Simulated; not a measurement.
# Timings for CH4F2: PBE, CCSD(T) and more

CH4F2 (SMILES FCF.[H][H]) has 7 atoms, and is taken here as neutral and with spin multiplicity 1. A run at the CCSD(T)/def2-TZVPPD level (185 basis functions) needed 48 s, on 2 threads of an Arm Neoverse V1. Every run below took under a minute.

Neighbour distances: C–F 1.35 Å, C–H 1.09 Å, H–H 0.75 Å. No bond of normal length joins H2 and CH2F2, which come within 2.90 Å. Single points, run with an electronic-structure code. Each run used 2 threads of an Arm Neoverse V1.

| Method | Basis | Energy (hartree) | Correlation energy (hartree) | Wall time | Notes |
| --- | --- | --- | --- | --- | --- |
| BLYP-D4 | def2-TZVPPD (185 functions) | −240.23653 | – | 1.6 s |  |
| PBE-D4 | def2-TZVPPD (185 functions) | −240.02269 | – | 1.4 s |  |
| B97M-V | def2-TZVPPD (185 functions) | −240.19238 | – | 6.0 s |  |
| r²SCAN-D4 | def2-TZVPPD (185 functions) | −240.15948 | – | 2.9 s |  |
| HF | STO-3G (19 functions) | −235.74112 | – | 0.10 s |  |
| B3LYP-D4 | def2-TZVPPD (185 functions) | −240.28112 | – | 2.1 s |  |
| HSE06-D4 | def2-TZVPPD (185 functions) | −240.01651 | – | 2.1 s |  |
| ωB97M-V | def2-TZVPPD (185 functions) | −240.18727 | – | 6.0 s |  |
| B2PLYP | def2-TZVPPD (185 functions) | −240.12530 | – | 3.5 s | 3 frozen orbitals |
| MP2 | def2-QZVPPD (327 functions) | −239.91685 | −0.76393 | 10 s | 3 frozen orbitals |
| CCSD(T) | def2-TZVPPD (185 functions) | −239.88931 | −0.74663 | 48 s | 3 frozen orbitals |

With matching settings and hardware, ωB97M-V/def2-TZVPPD took about 4.5 times as long as PBE-D4/def2-TZVPPD, B2PLYP/def2-TZVPPD about 2.6 times and CCSD(T)/def2-TZVPPD about 35 times. No ratio to PBE-D4/def2-TZVPPD is drawn for MP2/def2-QZVPPD, since the runs differ in settings.

The CCSD(T)/def2-TZVPPD run was launched with `dft run in.yaml --threads 2 --pin off --events-out ev --progress --plain --max-ram 5222MiB`.

Each time is the wall time of a single run on a host shared with other jobs, which makes it rough. The program was a development build of December 2026, and later builds may differ in speed. Unless noted, its times include a search for a lower state from other starts. The results hold for the settings shown, and need not be converged.
